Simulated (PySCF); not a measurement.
What ωB97X and PBE0 cost for C8H8ClO3

C8H8ClO3 (SMILES COC([O-])(O)c1ccc(Cl)cc1) has 20 atoms, and is taken here with a charge of −1 and with spin multiplicity 1. An NMR calculation at the PBE0/pcSseg-1 level (251 basis functions) needed 69 s in PySCF, on 1 thread of an Arm Neoverse V1.

Neighbour distances include: C–Cl 1.76 Å, C–O 1.28 to 1.47 Å, C–C 1.39 to 1.54 Å, O–H 0.96 Å. NMR calculation, computed with PySCF 2.14.0 (with in-house routines). Settings: pcSseg-1 (251 functions); density fitting. PBE0 took 69 s on 1 thread of an Arm Neoverse V1. Result: mean C shielding 61.1 ppm, mean H shielding 26.29 ppm, HOMO–LUMO gap 4.92 eV.

The geometry is the same as above. Single point, computed with PySCF 2.14.0 (with in-house routines). Settings: ma-def2-SVP (260 functions); density fitting; continuum solvent, dichloromethane. ωB97X-D3(BJ) took 38 s on 1 thread of an Arm Neoverse V1. Result: energy −995.35000 hartree, HOMO–LUMO gap 10.37 eV.

Times are wall-clock times, each measured once on a shared host, where other jobs can slow it. The results hold for the settings shown, and need not be converged.
